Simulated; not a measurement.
# What PBE and CCSD(T) cost for C2H3Na

C2H3Na has 6 atoms, and is taken here as neutral and with spin multiplicity 1. A run at the CCSD(T)/def2-TZVPP level (136 basis functions) finished in 12 s, on 2 threads of an Arm Neoverse V2. Every run below took under a minute.

Neighbour distances: Na–C 2.22 Å, C–C 1.22 Å, C–H 1.07 Å, H–H 0.75 Å. No bond of normal length joins C2HNa and H2, which come within 2.55 Å. Single points, run with an electronic-structure code. Settings: def2-TZVPP (136 functions). Hardware for each run: 2 threads of an Arm Neoverse V2.

| Method | Energy (hartree) | Correlation energy (hartree) | HOMO–LUMO gap (eV) | Wall time | Notes |
| --- | --- | --- | --- | --- | --- |
| PBE-D4 | −240.00477 | – | – | 0.95 s |  |
| r²SCAN-D4 | −240.14830 | – | – | 1.9 s |  |
| B3LYP-D4 | −240.25743 | – | – | 1.4 s |  |
| PBE0-D4 | −240.02376 | – | 4.56 | 1.2 s |  |
| ωB97M-V | −240.17593 | – | – | 4.7 s |  |
| CCSD(T) | −239.80956 | −0.55126 | – | 12 s | 3 frozen orbitals |

With matching settings and hardware, ωB97M-V took about 2.5 times as long as r²SCAN-D4, and CCSD(T) about 6.2 times.

The CCSD(T) run was launched with `dft run in.yaml --threads 2 --pin off --events-out ev --progress --plain --max-ram 4352MiB`.

Each time is the wall time of a single run on a host shared with other jobs, which makes it rough. The program was a development build of December 2026, and later builds may differ in speed. Unless noted, its times include a search for a lower state from other starts. Results belong to these settings; their convergence is not shown here.
